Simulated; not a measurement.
What PBE and PBE0 cost for Mg8S8

Mg8S8 has 16 atoms, and is taken here as neutral and with spin multiplicity 3, which need not be its ground state. A run at the PBE0-D4/def2-SVP level (288 basis functions) took 4.8 min, on 4 threads of an Intel Xeon at 2.5 GHz. Every run below took under five minutes.

Neighbour distances: Mg–S 2.38 to 2.46 Å, Mg–Mg 3.00 to 3.04 Å. Single points, run with an electronic-structure code. Settings: def2-SVP (288 functions); unrestricted; no search from other starts. Hardware for each run: 4 threads of an Intel Xeon at 2.5 GHz.

Method   Energy (hartree)  Wall time  Notes
PBE-D4   −4783.21930       2.2 min    started from an earlier run
PBE0-D4  −4783.62433       4.8 min

No cost ratio is given, since the runs differ in settings.

The PBE0-D4 run was launched with:
    dft run in.yaml --threads 4 --pin off --events-out ev --progress --plain --max-ram 6963MiB

Each time is the wall time of a single run on a shared host, where other jobs can slow it. The program was a development build of December 2026, and later builds may differ in speed. Results belong to these settings; their convergence is not shown here.
